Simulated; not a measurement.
# Li2AgF3 at 2 levels of theory: results, times and hardware

The system is a periodic cell of composition Li2AgF3. A relaxation of cell and atoms at the r²SCAN+rVV10 level (6 atoms, 6×6×8 k mesh) finished in 97 s, on 2 threads of an Intel Xeon at 2.7 GHz. Every run below took under five minutes.

Starting cell: 6 atoms, edges of 5.482, 5.482 and 2.899 Å, angles of 105°, 105° and 50.7°, 10.76 Å³ per atom. Relaxation of cell and atoms, computed with an electronic-structure code. Settings: plane waves to 500 eV with PAW; a 6×6×8 k mesh; no spin polarisation. r²SCAN+rVV10 took 97 s on 2 threads of an Intel Xeon at 2.7 GHz. Result: relaxed volume 10.62 Å³/atom, gap 2.09 eV.

Starting cell: 6 atoms, edges of 5.448, 5.421 and 2.927 Å, angles of 103.5°, 103.7° and 51.7°, 10.91 Å³ per atom. Relaxation of cell and atoms, computed with an electronic-structure code. Further output: fields on a grid. Settings: plane waves to 420 eV with PAW; a 4×4×6 k mesh; no spin polarisation. PBEsol took 1.7 min on 2 threads of an Intel Xeon at 2.7 GHz. Result: relaxed volume 10.62 Å³/atom, gap 1.60 eV.

The r²SCAN+rVV10 run was launched with `dft run input.yaml --threads 2 --pin off --max-ram 2211MiB --backend cpu --events-out ev --progress --plain --runs-dir out`.

Each time is the wall time of a single run on a shared host, where other jobs can slow it. The program was a development build of December 2026, and later builds may differ in speed. Gaps are read on the k mesh, which can miss the band edges. The results hold for the settings shown, and need not be converged.
